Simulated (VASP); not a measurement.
# The cost of calculations on Al4N4

The system is a slab of composition Al4N4. A run at the r²SCAN level (8 atoms, 10×6×1 k mesh) took 38 min in VASP, with 1 MPI rank on an Intel Xeon Platinum 8259CL (Cascade Lake).

Cell: 8 atoms, edges of 3.107, 4.979 and 19.587 Å, angles of 90°. Single points with forces and stress, run with VASP 6.6.1. Settings: plane waves to 520 eV with PAW (Al, N); a 10×6×1 k mesh; no spin polarisation.
- PBE (also fields on a grid): 4.0 min with 1 MPI rank on an AMD EPYC (Zen 5); gap 2.57 eV, largest force 0.332 eV/Å
- r²SCAN: 38 min with 1 MPI rank on an Intel Xeon Platinum 8259CL (Cascade Lake); gap 3.06 eV, largest force 0.033 eV/Å

No cost ratio is given, since the runs differ in hardware and settings. The gap is 0.49 eV wider with r²SCAN than with PBE. The time of r²SCAN includes a first step with PBE, which took 8.2 min.

Each step of the r²SCAN run was launched with `mpirun -np 1 vasp_std > vasp.out`.

Times are wall-clock times, each measured once on a host shared with other jobs, which makes it rough. Gaps lie between the cell's highest filled and lowest empty level on the k mesh. The results hold for the settings shown, and need not be converged.
